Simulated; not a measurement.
# TiMo23S48: results and run times by method

The system is a supercell of composition TiMo23S48. A run at the HSE06 level (72 atoms, 1×1×1 shifted k mesh) took 21 s, on one NVIDIA H100 GPU and 4 threads of an AMD EPYC 7R13 (Zen 3), building on an earlier run. Every run below took under a minute.

Cell: 72 atoms, edges of 10.816, 10.816 and 12.083 Å, angles of 90°, 90° and 120°, 17.00 Å³ per atom. Single points with forces, run with an electronic-structure code. Settings: no spin polarisation. Hardware for each run: one NVIDIA H100 GPU and 4 threads of an AMD EPYC 7R13 (Zen 3).

| Method | Basis | k mesh | Gap (eV) | Largest force (eV/Å) | Wall time | Notes |
| --- | --- | --- | --- | --- | --- | --- |
| PBE | PAW (an earlier set), 420 eV | 2×2×2 shifted | 0.19 | 0.113 | 7.2 s | started from an earlier run; also populations and analysis of states |
| r²SCAN | PAW (an earlier set), 500 eV | 1×1×1 shifted | 0.33 | 0.203 | 4.6 s |  |
| HSE06 | PAW (an earlier set), 420 eV | 1×1×1 shifted | – | 0.558 | 21 s | started from an earlier run; also populations and analysis of states |

No ratio to PBE is drawn for r²SCAN or HSE06, since the runs differ in settings. At one k point in this cell, the results of HSE06 may be off.

Times are wall-clock times, each measured once on a host shared with other jobs, which makes it rough. Other jobs may have used the GPU too. The program was a development build of December 2026, and later builds may differ in speed. Gaps lie between the cell's highest filled and lowest empty level on the k mesh. The results hold for the settings shown, and need not be converged.
